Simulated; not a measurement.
Sr2TaGaO6 at 4 levels of theory: results, times and hardware

The system is a crystal of composition Sr2TaGaO6. A run at the PBE0 level (10 atoms, 4×4×4 k mesh) finished in 72 s, on 4 threads of an Arm Neoverse V1. Every run below took under five minutes.

Starting cell: 10 atoms, space group I4/m, edges of 5.579 Å, angles of 120°, 120° and 89.9°, 12.27 Å³ per atom. Relaxations of cell and atoms, computed with an electronic-structure code. Settings: no spin polarisation.

Method  Basis                         k mesh  Relaxed volume (Å³/atom)  Gap (eV)  Wall time  Hardware
PBE     PAW, 420 eV                   4×4×4   12.60                     4.13      47 s       1 thread, Arm Neoverse V1
PBEsol  PAW (an earlier set), 420 eV  2×2×2   12.18                     4.17      5.9 s      4 threads, Arm Neoverse V1
r²SCAN  PAW (an earlier set), 500 eV  2×2×2   12.27                     4.62      13 s       4 threads, Arm Neoverse V1

No ratio to PBE is drawn for r²SCAN, since the runs differ in hardware and settings.

Another cell: 10 atoms, space group I4/m, edges of 5.587 Å, angles of 120.4°, 120.4° and 89.4°, 12.27 Å³ per atom. Single point with forces, stress, DOS, Bader charges, populations and fields on a grid, computed with an electronic-structure code. Settings: plane waves to 420 eV with PAW (an earlier set); a 4×4×4 k mesh; no spin polarisation. PBE0 took 72 s on 4 threads of an Arm Neoverse V1. Result: gap 6.51 eV, pressure −0.9 GPa, largest force 0.162 eV/Å.

The PBE0 run was launched with:
    dft run input.yaml --threads 4 --pin off --max-ram 10240MiB --backend cpu --events-out ev --progress --plain --runs-dir out

Times are wall-clock times, each measured once on a shared host, where other jobs can slow it. The times of the program are those of a development build of December 2026. Gaps are read on the k mesh, which can miss the band edges. The 2×2×2 mesh is coarse, and a denser one would cost more. The results hold for the settings shown, and need not be converged.
